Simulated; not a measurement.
# C7H3NNbO5: results and run times by method

C7H3NNbO5 has 17 atoms, and is taken here with a charge of −1 and with spin multiplicity 1. A run at the MP2/def2-SVPD level (333 basis functions) finished in 25 s, on 4 threads of an Arm Neoverse V1, building on an earlier run. Every run below took under a minute.

Neighbour distances include: Nb–N 2.19 Å, Nb–C 2.08 to 2.12 Å, C–O 1.18 Å, C–N 1.18 Å. Single points, computed with an electronic-structure code. Settings: no search from other starts. Each one ran with 4 threads of an Arm Neoverse V1.
- PBE-D4 (def2-SVPD, 333 functions; core potential; started from an earlier run): 11 s; energy −755.38303 hartree, HOMO–LUMO gap 2.09 eV
- r²SCAN-D4 (def2-TZVPD, 563 functions; core potential; started from an earlier run): 34 s; energy −756.54973 hartree, HOMO–LUMO gap 2.30 eV
- HF (STO-3G, 95 functions): 1.9 s; energy −4402.31396 hartree, HOMO–LUMO gap 7.77 eV
- PBE0-D4 (def2-SVPD, 333 functions; core potential; started from an earlier run): 18 s; energy −755.27956 hartree, HOMO–LUMO gap 3.34 eV
- MP2 (def2-SVPD, 333 functions; 13 frozen orbitals; core potential; started from an earlier run): 25 s; energy −754.00957 hartree, correlation energy −2.52889 hartree

No ratio to PBE-D4/def2-SVPD is drawn for r²SCAN-D4/def2-TZVPD, PBE0-D4/def2-SVPD or MP2/def2-SVPD, because of different settings or a start from an earlier run. The highest filled level lies above zero in at least one run, where the extra charge is then held only by the finite basis.

The MP2/def2-SVPD run was launched with `dft run in.yaml --threads 4 --pin off --events-out ev --progress --plain --max-ram 6963MiB`.

Each time is the wall time of a single run on a host shared with other jobs, which makes it rough. The times of the program are those of a development build of December 2026. Results belong to these settings; their convergence is not shown here.
